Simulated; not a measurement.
# SiN3H3 at 2 levels of theory: results, times and hardware

SiN3H3 (SMILES N=N[Si]=[NH2+]) has 7 atoms, and is taken here with a charge of +1 and with spin multiplicity 2. A run at the r²SCAN-D4/def2-SVP level (75 basis functions) finished in 9.6 s, on 1 thread of an AMD EPYC (Zen 3).

Neighbour distances: Si–N 1.67 to 1.70 Å, N–N 1.20 Å, N–H 1.01 to 1.02 Å. Single points, run with an electronic-structure code. Settings: unrestricted. Each run used 1 thread of an AMD EPYC (Zen 3).
- r²SCAN-D4 (def2-SVP, 75 functions; no search from other starts): 9.6 s; energy −454.87791 hartree
- HF (STO-3G, 27 functions): 2.2 s; energy −448.31059 hartree

No cost ratio is given, since the runs differ in settings. ⟨S²⟩ of the unrestricted determinant reaches 1.08, against 0.75 for a pure spin state.

The r²SCAN-D4/def2-SVP run was launched with `dft run input.yaml --threads 1 --pin off --max-ram 2610MiB --events-out events.jsonl --progress --plain --runs-dir runs`.

Times are wall-clock times, each measured once on a host shared with other jobs, which makes it rough. The program was a development build of December 2026, and later builds may differ in speed. Unless noted, its times include a search for a lower state from other starts. Results belong to these settings; their convergence is not shown here.
